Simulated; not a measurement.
# How long does r²SCAN take for CH3Al2Br?

CH3Al2Br (SMILES [Br][Al]1[CH2][AlH]1) has 7 atoms, and is taken here as neutral and with spin multiplicity 1. A run at the r²SCAN-D4/def2-SVP level (97 basis functions) took 1.9 s, on 1 thread of an Intel Xeon 6975P-C (Granite Rapids). Every run below took under ten seconds.

Neighbour distances include: Al–Br 2.29 Å, Al–Al 2.48 Å, Al–C 2.02 to 2.10 Å, Al–H 1.61 Å. Single points, run with an electronic-structure code. Each run used 1 thread of an Intel Xeon 6975P-C (Granite Rapids).
- r²SCAN-D4 (def2-SVP, 97 functions; no search from other starts): 1.9 s; energy −3098.34702 hartree
- HF (STO-3G, 44 functions): 0.22 s; energy −3061.77331 hartree

No cost ratio is given, since the runs differ in settings.

The r²SCAN-D4/def2-SVP run was launched with `dft run input.yaml --threads 1 --pin off --max-ram 2610MiB --events-out events.jsonl --progress --plain --runs-dir runs`.

Times are wall-clock times, each measured once on a shared host, where other jobs can slow it. The times of the program are those of a development build of December 2026. Unless noted, its times include a search for a lower state from other starts. Results belong to these settings; their convergence is not shown here.
